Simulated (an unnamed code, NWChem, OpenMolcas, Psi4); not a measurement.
# InNH3: results and run times by method

InNH3 (SMILES [NH2][InH]) has 5 atoms, and is taken here as neutral and with spin multiplicity 4, which need not be its ground state. A run at the CCSD(T)/def2-SVP level (55 basis functions) took 13 s in the unnamed code, on 1 thread of an Arm Neoverse V1. Every run below took under five minutes.

Neighbour distances: In–N 2.04 Å, In–H 1.76 Å, N–H 1.01 Å. Single points, run with the unnamed code. Settings: def2-SVP (55 functions); unrestricted; core potential. Each run used 1 thread of an Arm Neoverse V1.

| Method | Energy (hartree) | Correlation energy (hartree) | Wall time | Notes |
| --- | --- | --- | --- | --- |
| BLYP | −246.38163 | – | 5.7 s |  |
| PBE | −246.38102 | – | 6.0 s |  |
| r²SCAN | −246.49730 | – | 14 s |  |
| HF | −245.22101 | – | 1.7 s |  |
| HSE06 | −246.38429 | – | 9.6 s |  |
| r²SCAN0 | −246.45982 | – | 20 s |  |
| ωB97M-V | −246.36231 | – | 82 s |  |
| B2PLYP | −246.11354 | – | 9.3 s | 5 frozen orbitals |
| MP2 | −245.42928 | −0.20827 | 1.6 s | 5 frozen orbitals |
| RPA@PBE | −245.58846 | −0.41546 | 8.7 s | 5 frozen orbitals |
| CCSD(T) | −245.46605 | −0.24505 | 13 s | 5 frozen orbitals |

No ratio to PBE is drawn for the higher levels, because of different settings or searches for a lower state. MP2 gives 85 % of the correlation energy of CCSD(T).

The geometry is the same as above. Single points, run with OpenMolcas 26.06. Settings: def2-SVP (55 functions); core potential. Hardware for each run: 1 thread of an Intel Xeon Platinum 8259CL (Cascade Lake).

| Method | Energy (hartree) | Dipole (D) | Notes |
| --- | --- | --- | --- |
| PBE | −246.38101 | 4.85 | unrestricted |
| r²SCAN | −246.49721 | 5.53 | unrestricted |
| HF | −245.22101 | 6.37 | unrestricted |
| B3LYP | −246.52013 | 5.47 | unrestricted |
| CCSD(T) | −245.46599 | – | 5 frozen orbitals; restricted open-shell |

The geometry is the same as above. Single points, computed with Psi4 1.11. Settings: def2-SVP (55 functions); unrestricted; core potential.

| Method | Energy (hartree) | Dipole (D) | Notes |
| --- | --- | --- | --- |
| PBE | −246.38102 | 4.85 |  |
| TPSS | −246.38635 | 5.17 | also forces |
| HSE06 | −246.39221 | 5.71 |  |

No ratio to PBE is drawn for TPSS or HSE06, since the runs differ in hardware or settings.

The geometry is the same as above. Single points, computed with NWChem 7.3.0. Settings: def2-SVP (55 functions); unrestricted; core potential. Each run used 1 thread of an Intel Xeon at 2.3 GHz.

| Method | Energy (hartree) | Correlation energy (hartree) | Dipole (D) | Notes |
| --- | --- | --- | --- | --- |
| PBE | −246.38102 | – | 4.85 |  |
| HF | −245.22101 | – | 6.37 |  |
| B3LYP | −246.52013 | – | 5.47 |  |
| MP2 | −245.42928 | −0.20827 | – | 5 frozen orbitals |
| CCSD(T) | −245.46605 | −0.24505 | – | 5 frozen orbitals |

MP2 gives 85 % of the correlation energy of CCSD(T).

The CCSD(T) (unnamed code) run was launched with `dft run run.yaml --threads 1 --pin off --max-ram 3480MiB --events-out events.jsonl --progress --plain --runs-dir runs`.

Times are wall-clock times, each measured once on a host shared with other jobs, which makes it rough. The unnamed code was a development build of December 2026, and later builds may differ in speed. Unless noted, its times include a search for a lower state from other starts. The results hold for the settings shown, and need not be converged.
